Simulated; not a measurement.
# C2H9NSSi: results and run times by method

C2H9NSSi (SMILES CS[SiH](C)N) has 14 atoms, and is taken here as neutral and with spin multiplicity 1. A run at the CCSD(T)/def2-SVP level (123 basis functions) took 5.4 s, on 2 threads of an Intel Xeon 6975P-C (Granite Rapids).

Neighbour distances at the start include: Si–S 2.13 Å, C–S 1.75 Å, Si–N 1.73 Å, Si–C 1.80 Å. Geometry optimisations, computed with an electronic-structure code.

| Method | Basis | Energy (hartree) | Dipole (D) | Wall time | Hardware |
| --- | --- | --- | --- | --- | --- |
| PBE-D4 | def2-SVP (123 functions) | −823.31060 | 0.69 | 30 s | 2 threads, Arm Neoverse V1 |
| B3LYP | cc-pVDZ (123 functions) | −824.16386 | 0.69 | 18 s | 2 threads, AMD EPYC 9R45 (Zen 5) |
| PBE0-D4 | STO-3G (42 functions) | −814.29546 | 0.54 | 27 s | 1 thread, Intel Xeon Platinum 8488C (Sapphire Rapids) |

No ratio to PBE-D4/def2-SVP is drawn for B3LYP/cc-pVDZ or PBE0-D4/STO-3G, since the runs differ in hardware and settings.

Another geometry was used too. Neighbour distances include: Si–S 2.15 Å, C–S 1.84 Å, Si–N 1.74 Å, Si–C 1.88 Å. Single points, computed with an electronic-structure code. Each run used 2 threads of an Intel Xeon 6975P-C (Granite Rapids).

| Method | Basis | Energy (hartree) | Correlation energy (hartree) | Wall time | Notes |
| --- | --- | --- | --- | --- | --- |
| MP2 | def2-TZVPP (303 functions) | −822.91494 | −0.87499 | 6.0 s | 13 frozen orbitals |
| CCSD(T) | def2-SVP (123 functions) | −822.41937 | −0.78154 | 5.4 s | 13 frozen orbitals |

No cost ratio is given, since the runs differ in settings.

Another geometry was used too. Neighbour distances include: Si–S 2.16 Å, C–S 1.82 Å, Si–N 1.72 Å, Si–C 1.90 Å. Single point, computed with an electronic-structure code. Settings: def2-SVP (123 functions); no search from other starts. r²SCAN-D4 took 1.2 s on 2 threads of an Intel Xeon 6975P-C (Granite Rapids). Result: energy −823.67727 hartree.

The CCSD(T)/def2-SVP run was launched with `dft run input.yaml --threads 2 --pin off --max-ram 4350MiB --events-out events.jsonl --progress --plain --runs-dir runs`.

Each time is the wall time of a single run on a shared host, where other jobs can slow it. The program was a development build of December 2026, and later builds may differ in speed. Unless noted, its times include a search for a lower state from other starts. Results belong to these settings; their convergence is not shown here.
